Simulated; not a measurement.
# GeNHS: results and run times by method

GeNHS has 4 atoms, and is taken here as neutral and with spin multiplicity 3, which need not be its ground state. A geometry optimisation at the PBE0/def2-TZVP level (122 basis functions) took 3.9 min, on 1 thread of an Intel Xeon Platinum 8259CL (Cascade Lake). Every run below took under five minutes.

Neighbour distances at the start: Ge–S 2.23 Å, Ge–N 1.71 Å, N–H 1.01 Å. Geometry optimisation, computed with an electronic-structure code. Settings: def2-TZVP (122 functions); unrestricted. PBE0 took 3.9 min on 1 thread of an Intel Xeon Platinum 8259CL (Cascade Lake). Result: energy −2530.05289 hartree, dipole 2.12 D.

Another geometry was used too. Neighbour distances: Ge–S 2.05 Å, Ge–N 1.67 Å, N–H 1.01 Å. Single point, computed with an electronic-structure code. Settings: def2-SVP (69 functions); unrestricted; no search from other starts. r²SCAN-D4 took 2.5 s on 2 threads of an Arm Neoverse V1. Result: energy −2529.94587 hartree.

The PBE0/def2-TZVP run was launched with `dft run in.yaml --threads 1 --pin off --events-out ev --progress --plain --max-ram 2176MiB`.

Times are wall-clock times, each measured once on a shared host, where other jobs can slow it. The times of the program are those of a development build of December 2026. Unless noted, its times include a search for a lower state from other starts. Results belong to these settings; their convergence is not shown here.
